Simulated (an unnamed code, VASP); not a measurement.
# AlSnI5: PBEsol and r²SCAN

The system is a crystal of composition AlSnI5. A relaxation of cell and atoms at the r²SCAN+rVV10 level (7 atoms, 6×6×6 k mesh) finished in 2.8 min in the unnamed code, on 4 threads of an Arm Neoverse V1.

Starting cell: 7 atoms, space group Immm, edges of 7.798 Å, angles of 138.6°, 109.6° and 85.1°, 40.66 Å³ per atom. Relaxation of cell and atoms, run with the unnamed code. Further output: fields on a grid. Settings: plane waves to 500 eV with PAW; a 6×6×6 k mesh; no spin polarisation. r²SCAN+rVV10 took 2.8 min on 4 threads of an Arm Neoverse V1. Result: relaxed volume 41.24 Å³/atom, gap 0.66 eV.

The cell is the same as at the start above. Single point with forces, stress and fields on a grid, computed with VASP 6.6.1. Settings: plane waves to 500 eV with PAW (Al, I, Sn_d); a 4×4×4 k mesh; no spin polarisation; PBEsol. Result: gap 0.27 eV, pressure 0.0 GPa, largest force 0.014 eV/Å.

The r²SCAN+rVV10 run was launched with `dft run input.yaml --threads 4 --pin off --max-ram 4608MiB --backend cpu --events-out ev --progress --plain --runs-dir out`.

Times are wall-clock times, each measured once on a host shared with other jobs, which makes it rough. The unnamed code was a development build of December 2026, and later builds may differ in speed. Gaps are read on the k mesh, which can miss the band edges. Results belong to these settings; their convergence is not shown here.
